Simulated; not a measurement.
# The cost of calculations on MgZr7O15

The system is a periodic cell of composition MgZr7O15. A relaxation of cell and atoms at the r²SCAN level (23 atoms, 2×4×4 k mesh) took 4.7 min, on 8 threads of an Intel Xeon at 2.5 GHz (Skylake/Cascade Lake). Every run below took under five minutes.

Starting cell: 23 atoms, space group P1, edges of 10.249, 5.182 and 5.308 Å, angles of 90°, 99.6° and 90°, 12.09 Å³ per atom. Relaxations of cell and atoms, computed with an electronic-structure code. Settings: a 2×4×4 k mesh; no spin polarisation.

| Method | Basis | Relaxed volume (Å³/atom) | Gap (eV) | Wall time | Hardware |
| --- | --- | --- | --- | --- | --- |
| PBE | PAW (an earlier set), 420 eV | 12.43 | 3.41 | 46 s | 8 threads, Intel Xeon Platinum 8488C (Sapphire Rapids) |
| PBEsol | PAW (an earlier set), 420 eV | 12.06 | 3.36 | 46 s | 8 threads, Intel Xeon Platinum 8488C (Sapphire Rapids) |
| r²SCAN | PAW (an earlier set), 500 eV | 12.21 | 3.83 | 4.7 min | 8 threads, Intel Xeon at 2.5 GHz (Skylake/Cascade Lake) |

No ratio to PBE is drawn for r²SCAN, since the runs differ in hardware and settings.

The r²SCAN run was launched with `dft run input.yaml --threads 8 --pin off --max-ram 24576MiB --backend cpu --events-out ev --progress --plain --runs-dir out`.

Each time is the wall time of a single run on a shared host, where other jobs can slow it. The times of the program are those of a development build of December 2026. Gaps are read on the k mesh, which can miss the band edges. The results hold for the settings shown, and need not be converged.
